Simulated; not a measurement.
# Timings for Hg: PBE and r²SCAN

The system is a crystal of composition Hg. A run at the r²SCAN level (1 atom, 20×20×20 k mesh) needed 3.3 min, on 1 thread of an Intel Xeon at 2.5 GHz (Skylake/Cascade Lake). Every run below took under five minutes.

Cell: 1 atom, space group Im-3m, edges of 3.361 Å, angles of 109.4°, 109.5° and 109.5°, 29.23 Å³ per atom. Single points with forces, stress, bands on a path, DOS, Bader charges and populations, run with an electronic-structure code. Settings: a 20×20×20 k mesh; no spin polarisation. Hardware for each run: 1 thread of an Intel Xeon at 2.5 GHz (Skylake/Cascade Lake).
- PBE (plane waves to 420 eV with PAW; also fields on a grid): 2.1 min; no gap, pressure 0.0 GPa
- r²SCAN (plane waves to 500 eV with PAW): 3.3 min; no gap, pressure −1.2 GPa

No cost ratio is given, since the runs differ in settings.

The r²SCAN run was launched with `dft run input.yaml --threads 1 --pin off --max-ram 2560MiB --backend cpu --events-out ev --progress --plain --runs-dir out`.

Times are wall-clock times, each measured once on a shared host, where other jobs can slow it. The times of the program are those of a development build of December 2026. The results hold for the settings shown, and need not be converged.
